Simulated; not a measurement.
# The cost of calculations on C5H5ClN2

C5H5ClN2 (SMILES Cc1cncnc1Cl) has 13 atoms, and is taken here as neutral and with spin multiplicity 1. A run at the CCSD(T)/def2-SVP level (141 basis functions) took 82 s, on 2 threads of an Intel Xeon at 2.5 GHz (Skylake/Cascade Lake). Every run below took under five minutes.

Neighbour distances: C–Cl 1.75 Å, C–N 1.32 to 1.34 Å, C–C 1.40 to 1.50 Å, C–H 1.10 Å. Single points, run with an electronic-structure code. Each one ran with 2 threads of an Intel Xeon at 2.5 GHz (Skylake/Cascade Lake).

| Method | Basis | Energy (hartree) | Correlation energy (hartree) | Wall time | Notes |
| --- | --- | --- | --- | --- | --- |
| MP2 | def2-TZVPP (329 functions) | −762.14272 | −1.37581 | 42 s | 12 frozen orbitals |
| CCSD(T) | def2-SVP (141 functions) | −761.47106 | −1.19978 | 82 s | 12 frozen orbitals |

No ratio is drawn from the two times, since the runs differ in settings.

Another geometry was used too. Neighbour distances: C–Cl 1.72 Å, C–N 1.32 Å, C–C 1.39 to 1.49 Å, C–H 1.08 to 1.09 Å. Single point, computed with an electronic-structure code. Settings: def2-SVP (141 functions); no search from other starts. r²SCAN-D4 took 6.3 s on 2 threads of an Intel Xeon at 2.5 GHz (Skylake/Cascade Lake). Result: energy −762.67866 hartree, HOMO–LUMO gap 4.23 eV.

The CCSD(T)/def2-SVP run was launched with `dft run input.yaml --threads 2 --pin off --max-ram 5220MiB --events-out events.jsonl --progress --plain --runs-dir runs`.

Each time is the wall time of a single run on a host shared with other jobs, which makes it rough. The program was a development build of December 2026, and later builds may differ in speed. Unless noted, its times include a search for a lower state from other starts. The results hold for the settings shown, and need not be converged.
